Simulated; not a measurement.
# Timings for C7H13BS2: PBE, PBE0 and more

C7H13BS2 has 23 atoms, and is taken here as neutral and with spin multiplicity 3, which need not be its ground state. A run at the PBE0-D4/def2-TZVP level (400 basis functions) took 82 s, on 4 threads of an Arm Neoverse V1. Every run below took under five minutes.

Neighbour distances include: C–S 1.70 Å, B–S 1.97 Å, C–C 1.40 to 1.50 Å, B–C 1.60 to 1.61 Å. Single points, run with an electronic-structure code. Settings: def2-TZVP (400 functions); unrestricted; no search from other starts. Each one ran with 4 threads of an Arm Neoverse V1.

| Method | Energy (hartree) | Wall time | Notes |
| --- | --- | --- | --- |
| PBE-D4 | −1095.17738 | 21 s | started from an earlier run |
| r²SCAN-D4 | −1095.68097 | 41 s | started from an earlier run |
| PBE0-D4 | −1095.27931 | 82 s |  |

No ratio to PBE-D4 is drawn for r²SCAN-D4 or PBE0-D4, because of different settings or a start from an earlier run.

The PBE0-D4 run was launched with `dft run in.yaml --threads 4 --pin off --events-out ev --progress --plain --max-ram 6963MiB`.

Each time is the wall time of a single run on a host shared with other jobs, which makes it rough. The times of the program are those of a development build of December 2026. The results hold for the settings shown, and need not be converged.
